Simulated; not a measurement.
# What HF and r²SCAN cost for C2H4AlSi

C2H4AlSi (SMILES [CH]1C[Si][AlH]1) has 8 atoms, and is taken here as neutral and with spin multiplicity 2. A run at the r²SCAN-D4/def2-SVP level (84 basis functions) needed 5.1 s, on 2 threads of an Intel Xeon at 2.5 GHz (Skylake/Cascade Lake). Every run below took under ten seconds.

Neighbour distances include: Al–Si 2.38 Å, Si–C 2.00 Å, Al–C 1.98 Å, C–C 1.45 Å. Single points, computed with an electronic-structure code. Settings: unrestricted. Each run used 2 threads of an Intel Xeon at 2.5 GHz (Skylake/Cascade Lake).

| Method | Basis | Energy (hartree) | Wall time | Notes |
| --- | --- | --- | --- | --- |
| r²SCAN-D4 | def2-SVP (84 functions) | −610.10251 | 5.1 s | no search from other starts |
| HF | STO-3G (32 functions) | −601.59934 | 0.91 s |  |

No ratio is drawn from the two times, since the runs differ in settings. ⟨S²⟩ of the unrestricted determinant reaches 1.10, against 0.75 for a pure spin state.

The r²SCAN-D4/def2-SVP run was launched with `dft run input.yaml --threads 2 --pin off --max-ram 4350MiB --events-out events.jsonl --progress --plain --runs-dir runs`.

Each time is the wall time of a single run on a host shared with other jobs, which makes it rough. The program was a development build of December 2026, and later builds may differ in speed. Unless noted, its times include a search for a lower state from other starts. Results belong to these settings; their convergence is not shown here.
